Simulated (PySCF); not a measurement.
GaHCl3F at 9 levels of theory: results, times and hardware

GaHCl3F has 6 atoms, and is taken here as neutral and with spin multiplicity 1. A run at the CCSD(T)/def2-TZVPP level (219 basis functions) finished in 16 min in PySCF, on 2 threads of an AMD EPYC 7R43 (Zen 3).

Neighbour distances: Ga–Cl 2.12 to 2.16 Å, Ga–F 2.20 Å, F–H 0.94 Å. Single points, computed with PySCF 2.14.0. Settings: def2-TZVPP (219 functions); density fitting. Hardware for each run: 2 threads of an AMD EPYC 7R43 (Zen 3).

Method     Energy (hartree)  Correlation energy (hartree)  HOMO–LUMO gap (eV)  Dipole (D)  Wall time  Notes
PBE-D4     −3405.22407       –                             5.38                2.14        14 s
SVWN5      −3398.08159       –                             5.20                2.13        10 s
r²SCAN-D4  −3406.03409       –                             6.08                2.21        21 s
B3LYP-D4   −3406.27160       –                             7.18                2.17        9.9 s
PBE0-D4    −3405.37572       –                             7.81                2.19        9.9 s
ωB97M-V    −3405.97842       –                             12.07               2.21        47 s
B2PLYP     −3405.36630       –                             –                   –           11 s       25 frozen orbitals
MP2        −3403.09402       −1.04843                      –                   –           3.9 s      25 frozen orbitals
CCSD(T)    −3403.17803       −1.13244                      –                   –           16 min     25 frozen orbitals

On like hardware and at like settings, B2PLYP took about 0.78 times as long as PBE-D4, MP2 about 0.29 times and CCSD(T) about 69 times. A ratio under one can come from fewer iterations or a quieter host. MP2 gives 93 % of the correlation energy of CCSD(T).

The CCSD(T) run was launched with:
    python input.py

Times are wall-clock times, each measured once on a shared host, where other jobs can slow it. The results hold for the settings shown, and need not be converged.
